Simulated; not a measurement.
# How long does RPA@HF take for C5H8O3Zn?

C5H8O3Zn has 17 atoms, and is taken here with a charge of −1 and with spin multiplicity 2. A run at the RPA@HF/6-31G level (115 basis functions) took 6.0 s, on 4 threads of an AMD EPYC 7R13 (Zen 3).

Neighbour distances include: Zn–O 1.80 to 1.94 Å, C–O 1.27 Å, C–C 1.40 to 1.50 Å, O–H 0.96 Å. Single point, computed with an electronic-structure code. Settings: 6-31G (115 functions); unrestricted. RPA@HF (13 frozen orbitals) took 6.0 s on 4 threads of an AMD EPYC 7R13 (Zen 3). Result: energy −2197.06100 hartree, correlation energy −1.08446 hartree.

⟨S²⟩ of the unrestricted determinant reaches 0.92, against 0.75 for a pure spin state.

Another geometry was used too. Neighbour distances include: Zn–O 1.73 to 1.86 Å, C–O 1.22 Å, C–C 1.34 to 1.44 Å, O–H 0.92 Å. The geometry need not be a minimum. Single point, computed with an electronic-structure code. Settings: def2-mTZVP (224 functions); unrestricted. PBE-QIDH (13 frozen orbitals) took 14 s on 4 threads of an AMD EPYC 7R13 (Zen 3). Result: energy −2199.44136 hartree.

The RPA@HF/6-31G run was launched with `dft run in.yaml --threads 4 --pin off --events-out ev --progress --plain --max-ram 66560MiB --backend cpu`.

Each time is the wall time of a single run on a shared host, where other jobs can slow it. The program was a development build of December 2026, and later builds may differ in speed. Unless noted, its times include a search for a lower state from other starts. The results hold for the settings shown, and need not be converged.
